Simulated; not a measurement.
# CH5BOSi at 6 levels of theory: results, times and hardware

CH5BOSi has 9 atoms, and is taken here as neutral and with spin multiplicity 1. A run at the CCSD(T)/def2-TZVPP level (205 basis functions) needed 58 s, on 2 threads of an AMD EPYC 7R43 (Zen 3). Every run below took under a minute.

Neighbour distances include: Si–C 1.94 Å, C–O 1.38 Å, B–C 1.50 Å, Si–H 1.52 Å. Single points, computed with an electronic-structure code. Settings: def2-TZVPP (205 functions). Hardware for each run: 2 threads of an AMD EPYC 7R43 (Zen 3).
- PBE-D4: 2.1 s; energy −430.32328 hartree
- r²SCAN-D4: 3.8 s; energy −430.53326 hartree
- B3LYP-D4: 2.5 s; energy −430.68358 hartree
- PBE0-D4: 2.7 s; energy −430.35803 hartree, HOMO–LUMO gap 4.21 eV
- ωB97M-V: 7.5 s; energy −430.56340 hartree
- CCSD(T) (8 frozen orbitals): 58 s; energy −429.90621 hartree, correlation energy −0.69193 hartree

At the same numerical settings on the same kind of machine, r²SCAN-D4 took about 1.8 times as long as PBE-D4, ωB97M-V about 3.6 times and CCSD(T) about 28 times.

The CCSD(T) run was launched with `dft run in.yaml --threads 2 --pin off --events-out ev --progress --plain --max-ram 4352MiB`.

Times are wall-clock times, each measured once on a shared host, where other jobs can slow it. The times of the program are those of a development build of December 2026. Unless noted, its times include a search for a lower state from other starts. Results belong to these settings; their convergence is not shown here.
